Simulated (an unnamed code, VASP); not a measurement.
# What r²SCAN cost for Hf2Cl5

The system is a periodic cell of composition Hf2Cl5. A run at the r²SCAN level (7 atoms, 8×8×6 k mesh) took 87 s in the unnamed code, on 1 thread of an Arm Neoverse V2.

Starting cell: 7 atoms, space group P1, edges of 4.949, 4.883 and 7.802 Å, angles of 107.9°, 89.4° and 90°, 25.62 Å³ per atom. Relaxation of cell and atoms, computed with VASP 6.6.1. Settings: plane waves to 500 eV with PAW (Cl, Hf_pv); a 4×6×6 k mesh; no spin polarisation; PBE. Result: relaxed volume 27.02 Å³/atom, no gap.

Another cell: 7 atoms, space group Cmmm, edges of 7.696, 7.696 and 4.979 Å, angles of 90°, 90° and 141.9°, 26.01 Å³ per atom. Single point with forces and stress, run with the unnamed code. Settings: plane waves to 500 eV with PAW; an 8×8×6 k mesh; no spin polarisation. r²SCAN took 87 s on 1 thread of an Arm Neoverse V2. Result: no gap, pressure −1.2 GPa, largest force 0.117 eV/Å.

The r²SCAN run was launched with `dft run input.yaml --threads 1 --pin off --max-ram 2560MiB --backend cpu --events-out ev --progress --plain --runs-dir out`.

Each time is the wall time of a single run on a host shared with other jobs, which makes it rough. The unnamed code was a development build of December 2026, and later builds may differ in speed. Results belong to these settings; their convergence is not shown here.
